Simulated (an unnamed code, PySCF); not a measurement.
# C3H6O2S: results and run times by method

C3H6O2S (SMILES CSCC(=O)O) has 12 atoms, and is taken here as neutral and with spin multiplicity 1. A run at the CCSD(T)/def2-SVP level (118 basis functions) took 16 s in the unnamed code, on 2 threads of an Intel Xeon Platinum 8259CL (Cascade Lake).

Neighbour distances include: C–S 1.82 to 1.84 Å, C–O 1.21 to 1.35 Å, C–C 1.51 Å, O–H 0.97 Å. Single points, run with the unnamed code. Each one ran with 2 threads of an Intel Xeon Platinum 8259CL (Cascade Lake).

| Method | Basis | Energy (hartree) | Correlation energy (hartree) | Wall time | Notes |
| --- | --- | --- | --- | --- | --- |
| MP2 | def2-TZVPP (281 functions) | −665.63724 | −1.14413 | 10 s | 10 frozen orbitals |
| CCSD(T) | def2-SVP (118 functions) | −665.02398 | −0.98695 | 16 s | 10 frozen orbitals |

No cost ratio is given, since the runs differ in settings.

Another geometry was used too. Neighbour distances include: C–S 1.82 Å, C–O 1.20 to 1.34 Å, C–C 1.54 Å, O–H 0.98 Å. NMR calculation, computed with PySCF 2.14.0 (with in-house routines). Settings: 6-311+G(2d,p) (206 functions); density fitting; PBE0. Result: mean C shielding 109.0 ppm, mean H shielding 27.81 ppm, HOMO–LUMO gap 7.11 eV.

Another geometry was used too. Neighbour distances include: C–S 1.82 to 1.83 Å, C–O 1.20 to 1.34 Å, C–C 1.50 Å, O–H 0.97 Å. Single point, run with the unnamed code. Settings: def2-SVP (118 functions); no search from other starts. r²SCAN-D4 took 2.4 s on 2 threads of an Intel Xeon Platinum 8259CL (Cascade Lake). Result: energy −666.08737 hartree.

The CCSD(T)/def2-SVP run was launched with `dft run input.yaml --threads 2 --pin off --max-ram 4350MiB --events-out events.jsonl --progress --plain --runs-dir runs`.

Each time is the wall time of a single run on a shared host, where other jobs can slow it. The times of the unnamed code are those of a development build of December 2026. Unless noted, its times include a search for a lower state from other starts. Results belong to these settings; their convergence is not shown here.
